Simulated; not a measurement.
Timings for GeSiHOCl: HF and r²SCAN

GeSiHOCl (SMILES O=[SiH][Ge][Cl]) has 5 atoms, and is taken here as neutral and with spin multiplicity 3, which need not be its ground state. A run at the r²SCAN-D4/def2-SVP level (87 basis functions) needed 2.7 s, on 2 threads of an Intel Xeon Platinum 8259CL (Cascade Lake).

Neighbour distances: Ge–Cl 2.15 Å, Ge–Si 2.39 Å, Si–O 1.51 Å, Si–H 1.46 Å. Single points, run with an electronic-structure code. Settings: unrestricted. Each one ran with 2 threads of an Intel Xeon Platinum 8259CL (Cascade Lake).

Method     Basis                    Energy (hartree)  Wall time  Notes
r²SCAN-D4  def2-SVP (87 functions)  −2901.85668       2.7 s      no search from other starts
HF         STO-3G (42 functions)    −2866.30376       2.3 s

No cost ratio is given, since the runs differ in settings. ⟨S²⟩ of the unrestricted determinant reaches 2.47, against 2.00 for a pure spin state.

The r²SCAN-D4/def2-SVP run was launched with:
    dft run input.yaml --threads 2 --pin off --max-ram 4350MiB --events-out events.jsonl --progress --plain --runs-dir runs

Times are wall-clock times, each measured once on a host shared with other jobs, which makes it rough. The times of the program are those of a development build of December 2026. Unless noted, its times include a search for a lower state from other starts. Results belong to these settings; their convergence is not shown here.
